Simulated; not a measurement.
# The cost of calculations on BSiH5O6

BSiH5O6 has 13 atoms, and is taken here as neutral and with spin multiplicity 1. A run at the CCSD(T)/def2-QZVPP level (607 basis functions) took 2.9 min, on one NVIDIA H100 GPU and 4 threads of an AMD EPYC 7R13 (Zen 3). Every run below took under five minutes.

Neighbour distances: Si–O 1.64 to 1.66 Å, B–O 1.36 to 1.38 Å, O–H 0.96 to 0.97 Å. Single points, run with an electronic-structure code. Hardware for each run: one NVIDIA H100 GPU and 4 threads of an AMD EPYC 7R13 (Zen 3).

| Method | Basis | Energy (hartree) | Dipole (D) | Wall time | Notes |
| --- | --- | --- | --- | --- | --- |
| PBE-D4 | def2-TZVPP | −768.66093 | 1.81 | 2.4 s | also forces |
| r²SCAN-D4 | def2-TZVPP | −769.06954 | 1.83 | 2.7 s | also forces |
| B3LYP-D4 | def2-TZVPP | −769.36138 | 1.85 | 2.3 s | also forces |
| PBE0-D4 | def2-TZVPP | −768.69277 | 1.84 | 2.3 s | also forces |
| ωB97M-V | def2-TZVPP | −769.17701 | 1.85 | 2.1 s | also forces |
| PBE-QIDH | def2-TZVPP | −768.54737 | – | 1.9 s |  |
| MP2 | def2-TZVPP | −767.98501 | – | 2.3 s |  |
| CCSD(T) | def2-TZVPP | −768.05838 | – | 6.0 s |  |
| CCSD(T) | def2-QZVPP (607 functions) | −768.21886 | – | 2.9 min |  |

No ratio to PBE-D4/def2-TZVPP is drawn for the higher levels, because of different settings or a GPU on a shared host.

Times are wall-clock times, each measured once on a shared host, where other jobs can slow it. Other jobs may have used the GPU too. The times of the program are those of a development build of December 2026. Unless noted, its times include a search for a lower state from other starts. Results belong to these settings; their convergence is not shown here.
